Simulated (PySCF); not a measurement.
# The cost of calculations on C6H11BO

C6H11BO (SMILES C=COC(=C)B(C)C) has 19 atoms, and is taken here as neutral and with spin multiplicity 1. A TDDFT calculation at the PBE0/def2-SVPD level (251 basis functions) finished in 56 s in PySCF, on 1 thread of an Intel Xeon Platinum 8259CL (Cascade Lake). Every run below took under five minutes.

Neighbour distances: C–O 1.35 to 1.38 Å, C–C 1.32 to 1.34 Å, B–C 1.57 to 1.58 Å, C–H 1.07 to 1.09 Å. TDDFT calculations with polarisability, run with PySCF 2.14.0 (with in-house routines). Settings: density fitting.
- B97-D (ANO-RCC-VDZP, 167 functions; 3 singlets and 5 triplets; Tamm–Dancoff): 78 s on 1 thread of an Intel Xeon Platinum 8488C (Sapphire Rapids); lowest singlet excitation 3.61 eV, HOMO–LUMO gap 3.17 eV
- PBE0 (def2-SVPD, 251 functions; 6 singlets and 2 triplets): 56 s on 1 thread of an Intel Xeon Platinum 8259CL (Cascade Lake); lowest singlet excitation 4.29 eV, HOMO–LUMO gap 5.11 eV

No cost ratio is given, since the runs differ in hardware and settings.

Times are wall-clock times, each measured once on a shared host, where other jobs can slow it. The results hold for the settings shown, and need not be converged.
